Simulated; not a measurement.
# What PBE and r²SCAN cost for Au3In2

The system is a crystal of composition Au3In2. A relaxation of cell and atoms at the r²SCAN level (5 atoms, 9×9×8 k mesh) finished in 2.9 min, on 1 thread of an Intel Xeon Platinum 8488C (Sapphire Rapids).

Starting cell: 5 atoms, space group P-3m1, edges of 4.723, 4.723 and 5.700 Å, angles of 90°, 90° and 120°, 22.02 Å³ per atom. Relaxations of cell and atoms, run with an electronic-structure code. Settings: no spin polarisation.
- PBE (plane waves to 420 eV with PAW; 12×12×8 mesh): 5.9 min on 1 thread of an Intel Xeon at 2.7 GHz; relaxed volume 22.02 Å³/atom, no gap
- r²SCAN (plane waves to 500 eV with PAW; 9×9×8 mesh): 2.9 min on 1 thread of an Intel Xeon Platinum 8488C (Sapphire Rapids); relaxed volume 21.20 Å³/atom, no gap

No cost ratio is given, since the runs differ in hardware and settings.

The r²SCAN run was launched with `dft run input.yaml --threads 1 --pin off --max-ram 2560MiB --backend cpu --events-out ev --progress --plain --runs-dir out`.

Each time is the wall time of a single run on a shared host, where other jobs can slow it. The program was a development build of December 2026, and later builds may differ in speed. The results hold for the settings shown, and need not be converged.
